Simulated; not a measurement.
# C5H7FSi at 3 levels of theory: results, times and hardware

C5H7FSi (SMILES FC1=CC=C([SiH3])C1) has 14 atoms, and is taken here as neutral and with spin multiplicity 1. A run at the CCSD(T)/def2-SVP level (137 basis functions) finished in 82 s, on 2 threads of an AMD EPYC (Zen 3). Every run below took under five minutes.

Neighbour distances include: Si–C 1.86 Å, C–F 1.33 Å, C–C 1.35 to 1.52 Å, Si–H 1.49 to 1.50 Å. Single points, computed with an electronic-structure code. Hardware for each run: 2 threads of an AMD EPYC (Zen 3).
- MP2 (def2-TZVPP, 326 functions; 11 frozen orbitals): 37 s; energy −583.03237 hartree, correlation energy −1.16577 hartree
- CCSD(T) (def2-SVP, 137 functions; 11 frozen orbitals): 82 s; energy −582.46019 hartree, correlation energy −1.03210 hartree

No cost ratio is given, since the runs differ in settings.

Another geometry was used too. Neighbour distances include: Si–C 1.87 Å, C–F 1.34 Å, C–C 1.34 to 1.50 Å, Si–H 1.46 to 1.47 Å. Single point, run with an electronic-structure code. Settings: def2-SVP (137 functions); no search from other starts. r²SCAN-D4 took 6.3 s on 2 threads of an AMD EPYC (Zen 3). Result: energy −583.53764 hartree, HOMO–LUMO gap 3.89 eV.

The CCSD(T)/def2-SVP run was launched with `dft run input.yaml --threads 2 --pin off --max-ram 5220MiB --events-out events.jsonl --progress --plain --runs-dir runs`.

Each time is the wall time of a single run on a shared host, where other jobs can slow it. The times of the program are those of a development build of December 2026. Unless noted, its times include a search for a lower state from other starts. Results belong to these settings; their convergence is not shown here.
